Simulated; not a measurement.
The cost of calculations on C2H9AlO4Zr

C2H9AlO4Zr has 17 atoms, and is taken here as neutral and with spin multiplicity 1. A run at the CCSD(T)/def2-TZVPP level took 47 s, on one NVIDIA H100 GPU and 2 threads of an AMD EPYC 7R13 (Zen 3).

Neighbour distances include: Zr–Al 2.92 Å, Zr–O 1.87 to 2.08 Å, Al–O 1.83 to 1.97 Å, Al–C 1.96 Å. Single points, run with an electronic-structure code. Settings: def2-TZVPP; core potential.

Method     Energy (hartree)  Dipole (D)  Wall time  Hardware                                            Notes
LDA        −668.48094        3.42        2.4 s      8 threads, Intel Xeon 6975P-C (Granite Rapids)      also forces
PBE-D4     −672.00868        3.45        2.5 s      8 threads, Intel Xeon 6975P-C (Granite Rapids)      also forces
B97M-V     −672.41483        3.66        7.7 s      8 threads, Intel Xeon 6975P-C (Granite Rapids)      also forces
r²SCAN-D4  −672.36435        3.61        3.9 s      8 threads, Intel Xeon 6975P-C (Granite Rapids)      also forces
B3LYP-D4   −672.62354        3.66        5.8 s      8 threads, Intel Xeon 6975P-C (Granite Rapids)      also forces
PBE0-D4    −672.01150        3.65        5.2 s      8 threads, Intel Xeon 6975P-C (Granite Rapids)      also forces
ωB97M-V    −672.31923        3.81        11 s       8 threads, Intel Xeon 6975P-C (Granite Rapids)      also forces
B2PLYP     −672.08954        –           8.0 s      8 threads, Intel Xeon 6975P-C (Granite Rapids)
MP2        −671.17579        –           5.7 s      8 threads, Intel Xeon 6975P-C (Granite Rapids)
CCSD(T)    −671.27277        –           47 s       1 × NVIDIA H100 + 2 threads, AMD EPYC 7R13 (Zen 3)

With matching settings and hardware, r²SCAN-D4 took about 1.5 times as long as PBE-D4, and ωB97M-V about 4.5 times. No ratio to PBE-D4 is drawn for B2PLYP, MP2 or CCSD(T), since the runs differ in hardware or settings.

The MP2 run was launched with:
    dft run input.yaml --threads 8 --pin off --max-ram 18432MiB --backend cpu --events-out ev --progress --plain --runs-dir out

Times are wall-clock times, each measured once on a host shared with other jobs, which makes it rough. Other jobs may have used the GPU too. The program was a development build of December 2026, and later builds may differ in speed. Unless noted, its times include a search for a lower state from other starts. The results hold for the settings shown, and need not be converged.
